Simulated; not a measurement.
# How long does HSE06 take for Zn36O36?

The system is a slab of composition Zn36O36. A run at the HSE06-D3(BJ) level (72 atoms, 1×1×1 k mesh) needed 4.4 min, on 8 threads of an AMD EPYC 7R43 (Zen 3).

Cell: 72 atoms, edges of 9.750, 10.414 and 22.067 Å, angles of 90°. Single points, computed with an electronic-structure code. Settings: a 1×1×1 k mesh; no spin polarisation.

| Method | Basis | Gap (eV) | Largest force (eV/Å) | Wall time | Hardware | Notes |
| --- | --- | --- | --- | --- | --- | --- |
| PBE | PAW, 420 eV | 0.71 | 1.557 | 9.9 s | 1 × NVIDIA H100 + 4 threads, AMD EPYC 7R13 (Zen 3) | also forces |
| PBEsol | PAW, 420 eV | 0.67 | 1.865 | 16 s | 1 × NVIDIA H100 + 4 threads, AMD EPYC 7R13 (Zen 3) | also forces |
| r²SCAN | PAW, 500 eV | 1.06 | 1.888 | 17 s | 1 × NVIDIA H100 + 4 threads, AMD EPYC 7R13 (Zen 3) | also forces |
| HSE06-D3(BJ) | PAW, 420 eV | 2.22 | – | 4.4 min | 8 threads, AMD EPYC 7R43 (Zen 3) |  |
| HSE06-D3(BJ) | PAW, 420 eV | 2.22 | – | 33 s | 1 × NVIDIA H100 + 4 threads, AMD EPYC 7R13 (Zen 3) |  |

No ratio to PBE is drawn for r²SCAN, HSE06-D3(BJ) (CPU) or HSE06-D3(BJ) (GPU), since the runs differ in hardware or settings. From PBE to HSE06-D3(BJ) (CPU) the gap goes from 0.71 to 2.22 eV. The forces show that the atoms are well away from equilibrium.

The HSE06-D3(BJ) (CPU) run was launched with `dft run input.yaml --threads 8 --pin off --max-ram 15360MiB --backend cpu --events-out ev --progress --plain --runs-dir out`.

Times are wall-clock times, each measured once on a shared host, where other jobs can slow it. Other jobs may have used the GPU too. The program was a development build of December 2026, and later builds may differ in speed. Gaps lie between the cell's highest filled and lowest empty level on the k mesh. Results belong to these settings; their convergence is not shown here.
